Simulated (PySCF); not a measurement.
# The cost of calculations on C4H11Al

C4H11Al has 16 atoms, and is taken here as neutral and with spin multiplicity 1. A run at the CCSD(T)/def2-SVP level (129 basis functions) needed 91 s in PySCF, on 2 threads of an Intel Xeon Platinum 8488C (Sapphire Rapids).

Neighbour distances: Al–C 1.96 to 2.28 Å, C–C 1.39 Å, Al–H 1.67 Å, C–H 1.08 to 1.09 Å. The geometry comes from a search for a transition state. Single points, run with PySCF 2.14.0. Settings: density fitting. Hardware for each run: 2 threads of an Intel Xeon Platinum 8488C (Sapphire Rapids).

| Method | Basis | Energy (hartree) | Correlation energy (hartree) | HOMO–LUMO gap (eV) | Dipole (D) | Wall time | Notes |
| --- | --- | --- | --- | --- | --- | --- | --- |
| PBE-D4 | def2-TZVPP (320 functions) | −401.14693 | – | 4.04 | 1.53 | 30 s |  |
| SVWN5 | def2-TZVPP (320 functions) | −398.93036 | – | 3.97 | 1.42 | 23 s |  |
| r²SCAN-D4 | def2-TZVPP (320 functions) | −401.38255 | – | 4.43 | 1.66 | 53 s |  |
| B3LYP-D4 | def2-TZVPP (320 functions) | −401.56060 | – | 5.58 | 1.74 | 23 s |  |
| PBE0-D4 | def2-TZVPP (320 functions) | −401.19769 | – | 5.97 | 1.73 | 24 s |  |
| ωB97M-V | def2-TZVPP (320 functions) | −401.38177 | – | 9.97 | 1.86 | 2.3 min |  |
| PBE-QIDH | def2-TZVPP (320 functions) | −401.07566 | – | – | – | 25 s | 9 frozen orbitals |
| MP2 | def2-TZVPP (320 functions) | −400.61163 | −0.80620 | – | – | 7.5 s | 9 frozen orbitals |
| CCSD(T) | def2-SVP (129 functions) | −400.29681 | −0.75248 | – | – | 91 s | 9 frozen orbitals |

On like hardware and at like settings, ωB97M-V/def2-TZVPP took about 4.6 times as long as PBE-D4/def2-TZVPP, PBE-QIDH/def2-TZVPP about 0.82 times and MP2/def2-TZVPP about 0.25 times. A ratio under one can come from fewer iterations or a quieter host. No ratio to PBE-D4/def2-TZVPP is drawn for CCSD(T)/def2-SVP, since the runs differ in settings.

The CCSD(T)/def2-SVP run was launched with `python input.py`.

Each time is the wall time of a single run on a shared host, where other jobs can slow it. The results hold for the settings shown, and need not be converged.
